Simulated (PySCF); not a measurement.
# How long does B3LYP take for C15H14O3?

C15H14O3 (SMILES CC(OC(=O)c1ccccc1O)c1ccccc1) has 32 atoms, and is taken here as neutral and with spin multiplicity 1. An NMR calculation at the B3LYP/pcSseg-1 level (376 basis functions) needed 6.0 min in PySCF, on 1 thread of an Intel Xeon Platinum 8259CL (Cascade Lake). Every run below took under ten minutes.

Neighbour distances: C–O 1.22 to 1.43 Å, C–C 1.38 to 1.53 Å, O–H 0.98 Å, C–H 1.08 to 1.10 Å. NMR calculations, computed with PySCF 2.14.0 (with in-house routines). Settings: pcSseg-1 (376 functions); density fitting. Each one ran with 1 thread of an Intel Xeon Platinum 8259CL (Cascade Lake).
- PBE: 9.2 min; mean C shielding 57.6 ppm, mean H shielding 25.22 ppm, HOMO–LUMO gap 3.38 eV
- B3LYP: 6.0 min; mean C shielding 54.0 ppm, mean H shielding 25.41 ppm, HOMO–LUMO gap 4.86 eV
- PBE0: 5.5 min; mean C shielding 59.9 ppm, mean H shielding 25.20 ppm, HOMO–LUMO gap 5.26 eV

No ratio to PBE is drawn for B3LYP or PBE0, because of possibly different loads on the hosts. A busy host probably lengthened the runs of PBE, B3LYP and PBE0.

Each time is the wall time of a single run on a shared host, where other jobs can slow it. The results hold for the settings shown, and need not be converged.
